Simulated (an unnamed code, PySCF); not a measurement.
# How long does PBE0 take for C2H10GeSi?

C2H10GeSi (SMILES CC[SiH2][GeH3]) has 14 atoms, and is taken here as neutral and with spin multiplicity 1. A TDDFT calculation at the PBE0/def2-SVPD level (182 basis functions) finished in 20 s in PySCF, on 1 thread of an Arm Neoverse V2.

Neighbour distances include: Ge–Si 2.34 Å, Si–C 1.90 Å, C–C 1.52 Å, Ge–H 1.50 Å. Single points, run with the unnamed code. Each run used 2 threads of an AMD EPYC (Zen 3).

| Method | Basis | Energy (hartree) | Notes |
| --- | --- | --- | --- |
| r²SCAN-D4 | def2-SVP (128 functions) | −2448.22188 | no search from other starts |
| HF | STO-3G (47 functions) | −2418.04190 |  |

Neighbour distances include: Ge–Si 2.34 Å, Si–C 1.90 Å, C–C 1.52 Å, Ge–H 1.50 Å. TDDFT calculation with polarisability, run with PySCF 2.14.0 (with in-house routines). Settings: def2-SVPD (182 functions); density fitting. PBE0 (6 singlets and 2 triplets) took 20 s on 1 thread of an Arm Neoverse V2. Result: lowest singlet excitation 7.22 eV, HOMO–LUMO gap 8.34 eV.

The r²SCAN-D4/def2-SVP run was launched with `dft run input.yaml --threads 2 --pin off --max-ram 4350MiB --events-out events.jsonl --progress --plain --runs-dir runs`.

Times are wall-clock times, each measured once on a shared host, where other jobs can slow it. The unnamed code was a development build of December 2026. The results hold for the settings shown, and need not be converged.
